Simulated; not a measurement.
# Timings for Cu2Ga30Sb32: PBEsol and HSE06

The system is a supercell of composition Cu2Ga30Sb32. A run at the HSE06 level (64 atoms, 1×1×1 shifted k mesh) finished in 1.8 min, on one NVIDIA H100 GPU and 4 threads of an AMD EPYC 7R13 (Zen 3).

Cell: 64 atoms, edges of 12.227 Å, angles of 90°, 28.56 Å³ per atom. Single point with forces, populations and analysis of states, computed with an electronic-structure code. Settings: plane waves to 420 eV with PAW; a 1×1×1 shifted k mesh; no spin polarisation; symmetry off. HSE06 took 1.8 min on one NVIDIA H100 GPU and 4 threads of an AMD EPYC 7R13 (Zen 3). Result: largest force 0.226 eV/Å.

At one k point in this cell, the results of HSE06 may be off.

Starting cell: 64 atoms, edges of 12.227 Å, angles of 90°, 28.56 Å³ per atom. Its atoms' positions may differ from those above. Relaxation of the atoms, run with an electronic-structure code. Further output: populations and fields on a grid. Settings: plane waves to 420 eV with PAW; a 1×1×1 shifted k mesh; no spin polarisation; symmetry off. PBEsol took 14 s on one NVIDIA H100 GPU and 4 threads of an AMD EPYC 7R13 (Zen 3). Result: gap 0.35 eV.

The HSE06 run was launched with `dft run in.yaml --threads 4 --pin off --max-ram 42750MiB --runs-dir r --events-out ev --progress --plain --backend cuda --devices 0, --max-vram 37GiB`.

Each time is the wall time of a single run on a shared host, where other jobs can slow it. Other jobs may have used the GPU too. The program was a development build of December 2026, and later builds may differ in speed. Gaps lie between the cell's highest filled and lowest empty level on the k mesh. The results hold for the settings shown, and need not be converged.
